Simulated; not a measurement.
# The cost of calculations on Cs2IrCl6

The system is a crystal of composition Cs2IrCl6. A relaxation of cell and atoms at the r²SCAN level (9 atoms, 6×6×6 k mesh) took 3.3 min, on 1 thread of an Intel Xeon Platinum 8488C (Sapphire Rapids). Every run below took under five minutes.

Starting cell: 9 atoms, space group Fm-3m, edges of 7.281 Å, angles of 60°, 30.33 Å³ per atom. Relaxations of cell and atoms, run with an electronic-structure code. Further output: populations. Settings: a 6×6×6 k mesh; spin-polarised.

| Method | Basis | Relaxed volume (Å³/atom) | Gap (eV) | Net moment (μB) | Wall time | Hardware |
| --- | --- | --- | --- | --- | --- | --- |
| PBE | PAW, 420 eV | 32.41 | none | 1.00 | 2.0 min | 1 thread, Arm Neoverse V2 |
| r²SCAN | PAW, 500 eV | 30.29 | none | 1.00 | 3.3 min | 1 thread, Intel Xeon Platinum 8488C (Sapphire Rapids) |

No ratio is drawn from the two times, since the runs differ in hardware and settings.

The r²SCAN run was launched with `dft run input.yaml --threads 1 --pin off --max-ram 2560MiB --backend cpu --events-out ev --progress --plain --runs-dir out`.

Each time is the wall time of a single run on a host shared with other jobs, which makes it rough. The program was a development build of December 2026, and later builds may differ in speed. With spin, its times can include a search for a lower state. Some runs may not have reached the lowest state. The results hold for the settings shown, and need not be converged.
